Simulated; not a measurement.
# What HF and r²SCAN cost for C6H3F3

C6H3F3 (SMILES FC1=CC2(F)C3C2C13F) has 12 atoms, and is taken here as neutral and with spin multiplicity 1. A run at the r²SCAN-D4/def2-SVP level (141 basis functions) took 1.6 s, on 4 threads of an Arm Neoverse V2. Every run below took under ten seconds.

Neighbour distances: C–F 1.32 to 1.34 Å, C–C 1.33 to 1.51 Å, C–H 1.07 Å. Single points, run with an electronic-structure code. Hardware for each run: 4 threads of an Arm Neoverse V2.

| Method | Basis | Energy (hartree) | Wall time | Notes |
| --- | --- | --- | --- | --- |
| r²SCAN-D4 | def2-SVP (141 functions) | −529.16617 | 1.6 s | no search from other starts |
| HF | STO-3G (48 functions) | −520.14483 | 0.16 s |  |

No cost ratio is given, since the runs differ in settings.

The r²SCAN-D4/def2-SVP run was launched with `dft run input.yaml --threads 4 --pin off --max-ram 7830MiB --events-out events.jsonl --progress --plain --runs-dir runs`.

Times are wall-clock times, each measured once on a shared host, where other jobs can slow it. The program was a development build of December 2026, and later builds may differ in speed. Unless noted, its times include a search for a lower state from other starts. The results hold for the settings shown, and need not be converged.
